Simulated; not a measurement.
LaPd2B2C: results and run times by method

The system is a crystal of composition LaPd2B2C. A run at the r²SCAN level (6 atoms, 10×10×10 k mesh) took 12 s, on 8 threads of an Intel Xeon at 2.5 GHz (Skylake/Cascade Lake). Every run below took under a minute.

Cell: 6 atoms, space group I4/mmm, edges of 5.900 Å, angles of 140.7°, 140.7° and 56.7°, 13.60 Å³ per atom. Single points with forces and stress, computed with an electronic-structure code. Settings: a 10×10×10 k mesh; no spin polarisation.

Method  Basis        Gap (eV)  Pressure (GPa)  Largest force (eV/Å)  Wall time  Hardware
PBE     PAW, 420 eV  none      −0.3            0.071                 2.7 s      8 threads, AMD EPYC 7R43 (Zen 3)
r²SCAN  PAW, 500 eV  none      −1.9            0.015                 12 s       8 threads, Intel Xeon at 2.5 GHz (Skylake/Cascade Lake)

No ratio is drawn from the two times, since the runs differ in hardware and settings.

The r²SCAN run was launched with:
    dft run input.yaml --threads 8 --pin off --max-ram 15360MiB --backend cpu --events-out ev --progress --plain --runs-dir out

Each time is the wall time of a single run on a shared host, where other jobs can slow it. The times of the program are those of a development build of December 2026. The results hold for the settings shown, and need not be converged.
